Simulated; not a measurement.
# BSiNH7F: results and run times by method

BSiNH7F has 11 atoms, and is taken here as neutral and with spin multiplicity 1. A geometry optimisation at the B3LYP/6-31G* level (78 basis functions) took 38 s, on 1 thread of an AMD EPYC 7R43 (Zen 3).

Neighbour distances at the start include: Si–N 1.76 Å, B–N 1.49 Å, Si–H 1.48 to 1.49 Å, F–H 0.93 Å. No bond of normal length joins BSiNH6 and HF, which come within 2.26 Å. Geometry optimisation, computed with an electronic-structure code. Settings: 6-31G* (78 functions). B3LYP took 38 s on 1 thread of an AMD EPYC 7R43 (Zen 3). Result: energy −473.18161 hartree, dipole 2.85 D.

Neighbour distances at the start include: Si–N 1.79 Å, B–N 1.49 Å, Si–H 1.50 to 1.51 Å, F–H 0.93 Å. No bond of normal length joins BSiNH6 and HF, which come within 2.25 Å. Geometry optimisation, run with an electronic-structure code. Settings: cc-pVDZ (95 functions). PBE-D4 took 26 s on 2 threads of an Arm Neoverse V2. Result: energy −472.81405 hartree, dipole 2.65 D.

The B3LYP/6-31G* run was launched with `dft run input.yaml --threads 1 --pin off --max-ram 2048MiB --backend cpu --events-out ev --progress --plain --runs-dir out`.

Each time is the wall time of a single run on a shared host, where other jobs can slow it. The times of the program are those of a development build of December 2026. Unless noted, its times include a search for a lower state from other starts. The results hold for the settings shown, and need not be converged.
